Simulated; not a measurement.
How long does CCSD(T) take for CH9AsGe?

CH9AsGe has 12 atoms, and is taken here as neutral and with spin multiplicity 1. A run at the CCSD(T)/def2-TZVPP level (253 basis functions) took 2.7 min, on 8 threads of an Arm Neoverse V2.

Neighbour distances include: Ge–As 2.94 Å, Ge–C 2.26 Å, As–H 1.53 Å, Ge–H 1.53 to 1.78 Å. The geometry comes from a search for a transition state. Single points, run with an electronic-structure code. Hardware for each run: 8 threads of an Arm Neoverse V2.

Method     Basis                       Energy (hartree)  Correlation energy (hartree)  HOMO–LUMO gap (eV)  Wall time  Notes
BLYP-D4    def2-TZVPP (253 functions)  −4356.35866       –                             –                   1.4 s
PBE-D4     def2-TZVPP (253 functions)  −4355.56847       –                             –                   1.5 s
B97M-V     def2-TZVPP (253 functions)  −4355.48275       –                             –                   6.5 s
r²SCAN-D4  def2-TZVPP (253 functions)  −4356.23779       –                             –                   3.2 s
HF         STO-3G (50 functions)       −4303.43562       –                             –                   0.15 s
B3LYP-D4   def2-TZVPP (253 functions)  −4356.39427       –                             –                   2.0 s
PBE0-D4    def2-TZVPP (253 functions)  −4355.69671       –                             4.22                2.4 s
ωB97M-V    def2-TZVPP (253 functions)  −4355.97644       –                             –                   6.5 s
B2PLYP     def2-TZVPP (253 functions)  −4355.48198       –                             –                   4.3 s      19 frozen orbitals
MP2        def2-QZVPP (505 functions)  −4353.95012       −1.33313                      –                   20 s       19 frozen orbitals
RPA@PBE    def2-TZVPP (253 functions)  −4353.74401       −1.28510                      –                   3.7 s      19 frozen orbitals
CCSD(T)    def2-TZVPP (253 functions)  −4353.36954       −0.84316                      –                   2.7 min    19 frozen orbitals

On like hardware and at like settings, B2PLYP/def2-TZVPP took about 2.9 times as long as PBE-D4/def2-TZVPP, RPA@PBE/def2-TZVPP about 2.5 times and CCSD(T)/def2-TZVPP about 110 times. No ratio to PBE-D4/def2-TZVPP is drawn for MP2/def2-QZVPP, since the runs differ in settings.

The CCSD(T)/def2-TZVPP run was launched with:
    dft run in.yaml --threads 8 --pin off --events-out ev --progress --plain --max-ram 19148MiB

Times are wall-clock times, each measured once on a host shared with other jobs, which makes it rough. The times of the program are those of a development build of December 2026. Unless noted, its times include a search for a lower state from other starts. Results belong to these settings; their convergence is not shown here.
